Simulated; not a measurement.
# How long does HSE06 take for Sn23O48?

The system is a supercell of composition Sn23O48 with a charge of −3 per cell. A run at the HSE06 level (71 atoms, 1×1×1 shifted k mesh) needed 56 s, on one NVIDIA GB200 GPU and 8 threads of an Arm Neoverse V2. Every run below took under a minute.

Cell: 71 atoms, edges of 9.538, 9.538 and 9.636 Å, angles of 90°, 12.35 Å³ per atom. Single point with forces, populations and analysis of states, run with an electronic-structure code. Settings: plane waves to 420 eV with PAW; a 1×1×1 shifted k mesh; spin-polarised; symmetry off. HSE06 took 56 s on one NVIDIA GB200 GPU and 8 threads of an Arm Neoverse V2. Result: gap 0.45 eV, largest force 0.434 eV/Å, net moment 1.00 μB.

Starting cell: 71 atoms, edges of 9.538, 9.538 and 9.636 Å, angles of 90°, 12.35 Å³ per atom. Its atoms' positions may differ from those above. Relaxation of the atoms, run with an electronic-structure code. Further output: populations. Settings: plane waves to 420 eV with PAW; a 1×1×1 shifted k mesh; spin-polarised; symmetry off. PBEsol took 7.2 s on one NVIDIA GB200 GPU and 8 threads of an Arm Neoverse V2. Result: gap 0.08 eV, net moment 1.00 μB.

The HSE06 run was launched with `dft run in.yaml --threads 8 --pin off --max-ram 118750MiB --runs-dir r --events-out ev --progress --plain --backend cuda --devices 0, --max-vram 170GiB`.

Times are wall-clock times, each measured once on a shared host, where other jobs can slow it. Other jobs may have used the GPU too. The program was a development build of December 2026, and later builds may differ in speed. With spin, its times can include a search for a lower state. Gaps lie between the cell's highest filled and lowest empty level on the k mesh. Results belong to these settings; their convergence is not shown here.
